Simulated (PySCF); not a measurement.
# C8H9N: results and run times by method

C8H9N (SMILES C=CC(=C)C(=C)CC#N) has 18 atoms, and is taken here as neutral and with spin multiplicity 1. A TDDFT calculation at the PBE0/def2-SVPD level (252 basis functions) took 47 s in PySCF, on 1 thread of an Intel Xeon Platinum 8488C (Sapphire Rapids). Every run below took under a minute.

Neighbour distances: C–N 1.14 Å, C–C 1.32 to 1.51 Å, C–H 1.08 to 1.09 Å. TDDFT calculations with polarisability, run with PySCF 2.14.0 (with in-house routines). Settings: density fitting. Each run used 1 thread of an Intel Xeon Platinum 8488C (Sapphire Rapids).

| Method | Basis | Lowest singlet excitation (eV) | HOMO–LUMO gap (eV) | Wall time | Notes |
| --- | --- | --- | --- | --- | --- |
| OLYP | def2-SVP (171 functions) | 4.65 | 3.91 | 33 s | 3 singlets and 5 triplets |
| PBE0 | def2-SVPD (252 functions) | 5.20 | 5.73 | 47 s | 6 singlets and 2 triplets |

No ratio is drawn from the two times, since the runs differ in settings.

Times are wall-clock times, each measured once on a host shared with other jobs, which makes it rough. The results hold for the settings shown, and need not be converged.
